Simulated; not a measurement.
# The cost of calculations on C2H7BFGa

C2H7BFGa has 12 atoms, and is taken here as neutral and with spin multiplicity 1. A geometry optimisation at the BHLYP-D4/def2-SVP level (123 basis functions) needed 2.4 min, on 2 threads of an Arm Neoverse V1. Every run below took under five minutes.

Neighbour distances at the start include: Ga–F 1.43 Å, Ga–C 1.42 Å, Ga–B 2.09 Å, B–C 1.57 Å. Geometry optimisations, computed with an electronic-structure code. Settings: def2-SVP (123 functions).
- PBE-D4: 40 s on 4 threads of an Arm Neoverse V1; energy −2129.05103 hartree, dipole 3.11 D
- BHLYP-D4: 2.4 min on 2 threads of an Arm Neoverse V1; energy −2129.47614 hartree, dipole 3.19 D

No cost ratio is given, since the runs differ in hardware and settings.

The BHLYP-D4 run was launched with `dft run input.yaml --threads 2 --pin off --max-ram 3072MiB --backend cpu --events-out ev --progress --plain --runs-dir out`.

Each time is the wall time of a single run on a shared host, where other jobs can slow it. The program was a development build of December 2026, and later builds may differ in speed. Unless noted, its times include a search for a lower state from other starts. Results belong to these settings; their convergence is not shown here.
